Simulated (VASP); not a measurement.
What PBEsol and HSE06 cost for Ca7Mg9O16

The system is a periodic cell of composition Ca7Mg9O16. A run at the HSE06 level (64 atoms, 1×1×1 k mesh) took 8.3 min in VASP, on one NVIDIA H100 GPU and 1 MPI rank on an AMD EPYC 7R13 (Zen 3).

Cell: 64 atoms, space group P1, edges of 8.979 Å, angles of 90°, 11.31 Å³ per atom. Single points with forces and stress, run with VASP 6.6.1. Settings: plane waves to 520 eV with PAW (Ca_sv, Mg, O); no spin polarisation.

Method  k mesh         Gap (eV)  Pressure (GPa)  Largest force (eV/Å)  Wall time  Hardware                                               Notes
PBEsol  1×1×1 shifted  5.02      0.2             0.071                 31 min     1 MPI rank, Intel Xeon Platinum 8259CL (Cascade Lake)  symmetry off
HSE06   1×1×1          5.77      1.3             0.250                 8.3 min    1 × NVIDIA H100 + 1 MPI rank, AMD EPYC 7R13 (Zen 3)    PRECFOCK = Fast

No ratio is drawn from the two times, since the runs differ in hardware and settings. The time of HSE06 includes a first step with PBE, which took 2.6 min. A busy host probably lengthened the run of HSE06.

Each step of the HSE06 run was launched with:
    mpirun -np 1 vasp_gam > vasp.out

Times are wall-clock times, each measured once on a shared host, where other jobs can slow it. Gaps are read on the k mesh, which can miss the band edges. The 1×1×1 mesh is coarse, and a denser one would cost more. Results belong to these settings; their convergence is not shown here.
